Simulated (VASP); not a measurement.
# AlAsS2 at 2 levels of theory: results, times and hardware

The system is a crystal of composition AlAsS2. A run at the PBE0 level (8 atoms, 2×2×2 k mesh) took 4.4 min in VASP, with 1 MPI rank on an AMD EPYC (Zen 5). Every run below took under five minutes.

Cell: 8 atoms, space group I-42d, edges of 5.565, 5.565 and 6.729 Å, angles of 65.6°, 65.6° and 90°, 21.13 Å³ per atom. Single points with forces and stress, run with VASP 6.6.1. Settings: no spin polarisation. Each run used 1 MPI rank on an AMD EPYC (Zen 5).
- PBE (plane waves to 500 eV with PAW (Al, As, S); 4×4×4 mesh; also fields on a grid): 56 s; no gap, pressure 7.5 GPa, largest force 1.443 eV/Å
- PBE0 (plane waves to 400 eV with PAW (Al, As, S); 2×2×2 mesh): 4.4 min; no gap, pressure 5.3 GPa, largest force 1.652 eV/Å

No ratio is drawn from the two times, since the runs differ in settings. The forces show that the atoms are well away from equilibrium. The time of PBE0 includes a first step with PBE, which took 14 s.

Each step of the PBE0 run was launched with `mpirun -np 1 vasp_std > vasp.out`.

Each time is the wall time of a single run on a shared host, where other jobs can slow it. The 2×2×2 mesh is coarse, and a denser one would cost more. Results belong to these settings; their convergence is not shown here.
